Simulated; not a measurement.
# What PBE and CCSD(T) cost for KH

KH (SMILES [KH]) has 2 atoms, and is taken here as neutral and with spin multiplicity 1. A run at the CCSD(T)/def2-TZVPP level (47 basis functions) needed 1.5 s, on 2 threads of an AMD EPYC 7R13 (Zen 3).

Neighbour distances: K–H 2.26 Å. Single points, computed with an electronic-structure code. Settings: def2-TZVPP (47 functions). Each run used 2 threads of an AMD EPYC 7R13 (Zen 3).

| Method | Energy (hartree) | Correlation energy (hartree) | HOMO–LUMO gap (eV) | Dipole (D) | Wall time | Notes |
| --- | --- | --- | --- | --- | --- | --- |
| BLYP-D4 | −600.47475 | – | 1.76 | – | 2.7 s |  |
| revPBE-D4 | −600.37896 | – | 1.79 | – | 0.61 s |  |
| B97M-V | −600.33022 | – | 2.03 | – | 3.3 s |  |
| r²SCAN-D4 | −600.43572 | – | 2.34 | 7.98 | 2.1 s | also forces |
| BHLYP-D4 | −600.48306 | – | 4.33 | – | 0.67 s |  |
| HSE06-D4 | −600.29305 | – | 2.44 | – | 0.77 s |  |
| PBE0-D4 | −600.30179 | – | 3.14 | – | 0.68 s |  |
| PBE-QIDH | −600.20046 | – | – | – | 0.97 s | 5 frozen orbitals |
| RPA@PBE | −599.98197 | −0.30779 | – | – | 2.5 s | 5 frozen orbitals |
| CCSD(T) | −599.88782 | −0.20464 | – | – | 1.5 s | 5 frozen orbitals |

No ratio to BLYP-D4 is drawn for the higher levels, because of different settings, a very short run or possibly different loads on the hosts. A busy host probably lengthened several of these runs.

Neighbour distances at the start: K–H 2.34 Å. Geometry optimisations, computed with an electronic-structure code.

| Method | Basis | Energy (hartree) | Correlation energy (hartree) | Dipole (D) | Wall time | Hardware |
| --- | --- | --- | --- | --- | --- | --- |
| PBE-D4 | def2-SVPD (35 functions) | −600.17459 | – | 7.15 | 2.7 s | 1 thread, Intel Xeon at 2.6 GHz (Ice Lake) |
| HF | def2-TZVPD (45 functions) | −599.68331 | – | 9.01 | 2.2 s | 1 thread, Intel Xeon Platinum 8488C (Sapphire Rapids) |
| BHLYP-D4 | def2-SVPD (35 functions) | −600.40414 | – | 8.12 | 3.6 s | 1 thread, Intel Xeon at 2.6 GHz (Ice Lake) |
| MP2 | def2-TZVPD (45 functions) | −599.86381 | −0.18069 | – | 1.8 s | 1 thread, Arm Neoverse V2 |
| CCSD(T) | def2-TZVPD (45 functions) | −599.88636 | −0.20313 | – | 4.6 s | 1 thread, Arm Neoverse V1 |

No ratio to PBE-D4/def2-SVPD is drawn for BHLYP-D4/def2-SVPD, MP2/def2-TZVPD or CCSD(T)/def2-TZVPD, because of different hardware or settings or possibly different numbers of steps. A busy host probably lengthened the run of HF/def2-TZVPD.

The CCSD(T)/def2-TZVPP run was launched with `dft run in.yaml --threads 2 --pin off --events-out ev --progress --plain --max-ram 32768MiB --backend cpu`.

Each time is the wall time of a single run on a shared host, where other jobs can slow it. The times of the program are those of a development build of December 2026. Unless noted, its times include a search for a lower state from other starts. Results belong to these settings; their convergence is not shown here.
